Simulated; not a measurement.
# Cu2O at 9 levels of theory: results, times and hardware

Cu2O has 3 atoms, and is taken here with a charge of −1 and with spin multiplicity 2. A run at the CCSD(T)/def2-TZVPD level (136 basis functions) took 12 s, on 4 threads of an Arm Neoverse V2, building on an earlier run. Every run below took under a minute.

Neighbour distances: Cu–Cu 2.48 Å, Cu–O 1.78 Å. Single points, run with an electronic-structure code. Settings: def2-TZVPD (136 functions); unrestricted; no search from other starts; started from an earlier run. Each run used 4 threads of an Arm Neoverse V2.

| Method | Energy (hartree) | Correlation energy (hartree) | Wall time | Notes |
| --- | --- | --- | --- | --- |
| PBE-D4 | −3355.78404 | – | 1.9 s |  |
| B97M-V | −3355.62888 | – | 8.0 s |  |
| r²SCAN-D4 | −3356.26990 | – | 5.5 s |  |
| HF | −3352.69560 | – | 2.3 s |  |
| B3LYP-D4 | −3356.42504 | – | 3.5 s |  |
| PBE0-D4 | −3355.74243 | – | 4.7 s | also forces |
| PBE-QIDH | −3355.15623 | – | 6.0 s | 19 frozen orbitals |
| RPA@PBE | −3354.08429 | −1.51707 | 3.2 s | 19 frozen orbitals |
| CCSD(T) | −3353.78259 | −1.08698 | 12 s | 19 frozen orbitals |

No ratio to PBE-D4 is drawn for the higher levels, because of different settings or a start from an earlier run. The highest filled level lies above zero in at least one run, where the extra charge is then held only by the finite basis. The T1 diagnostic reaches 0.056, so coupled cluster is less dependable here than usual.

The CCSD(T) run was launched with `dft run in.yaml --threads 4 --pin off --events-out ev --progress --plain --max-ram 3916MiB`.

Each time is the wall time of a single run on a shared host, where other jobs can slow it. The times of the program are those of a development build of December 2026. The results hold for the settings shown, and need not be converged.
